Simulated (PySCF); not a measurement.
# C3H10AlO3: results and run times by method

C3H10AlO3 (SMILES C[O][AlH-]([O]C)[O]C) has 17 atoms, and is taken here with a charge of −1 and with spin multiplicity 1. An NMR calculation at the PBE0/pcSseg-1 level (176 basis functions) finished in 15 s in PySCF, on 1 thread of an Arm Neoverse V2. Every run below took under a minute.

Neighbour distances: Al–O 1.77 to 1.79 Å, C–O 1.37 Å, Al–H 1.64 Å, C–H 1.11 to 1.12 Å. NMR calculation, computed with PySCF 2.14.0 (with in-house routines). Settings: pcSseg-1 (176 functions); density fitting. PBE0 took 15 s on 1 thread of an Arm Neoverse V2. Result: mean C shielding 131.2 ppm, mean H shielding 27.65 ppm, HOMO–LUMO gap 7.56 eV.

The geometry is the same as above. Single point, run with PySCF 2.14.0 (with in-house routines). Settings: ma-def2-SVP (180 functions); density fitting. ωB97X-D3(BJ) took 8.1 s on 1 thread of an Arm Neoverse V2. Result: energy −588.42648 hartree, HOMO–LUMO gap 9.14 eV.

Times are wall-clock times, each measured once on a shared host, where other jobs can slow it. Results belong to these settings; their convergence is not shown here.
